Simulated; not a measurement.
# Al47PN48 at 3 levels of theory: results, times and hardware

The system is a supercell of composition Al47PN48 with a charge of +1 per cell. A run at the HSE06 level (96 atoms, 1×1×1 shifted k mesh) took 39 s, on one NVIDIA H100 GPU and 4 threads of an AMD EPYC 7R13 (Zen 3), building on an earlier run. Every run below took under a minute.

Cell: 96 atoms, edges of 10.842, 10.842 and 10.035 Å, angles of 90°, 90° and 120°, 10.64 Å³ per atom. Single points with forces, run with an electronic-structure code. Settings: spin-polarised; total moment held. Each one ran with one NVIDIA H100 GPU and 4 threads of an AMD EPYC 7R13 (Zen 3).

| Method | Basis | k mesh | Gap (eV) | Largest force (eV/Å) | Net moment (μB) | Wall time | Notes |
| --- | --- | --- | --- | --- | --- | --- | --- |
| PBE | PAW (an earlier set), 420 eV | 2×2×2 shifted | 0.70 | 0.038 | 1.00 | 17 s | started from an earlier run; also populations, field gradients and analysis of states |
| r²SCAN | PAW (an earlier set), 500 eV | 1×1×1 shifted | 1.37 | 0.328 | 1.00 | 4.8 s |  |
| HSE06 | PAW (an earlier set), 420 eV | 1×1×1 shifted | 2.01 | 0.386 | 1.00 | 39 s | started from an earlier run; also populations, field gradients and analysis of states |

No ratio to PBE is drawn for r²SCAN or HSE06, since the runs differ in settings.

Times are wall-clock times, each measured once on a host shared with other jobs, which makes it rough. Other jobs may have used the GPU too. The program was a development build of December 2026, and later builds may differ in speed. With spin, its times can include a search for a lower state. Gaps lie between the cell's highest filled and lowest empty level on the k mesh. The results hold for the settings shown, and need not be converged.
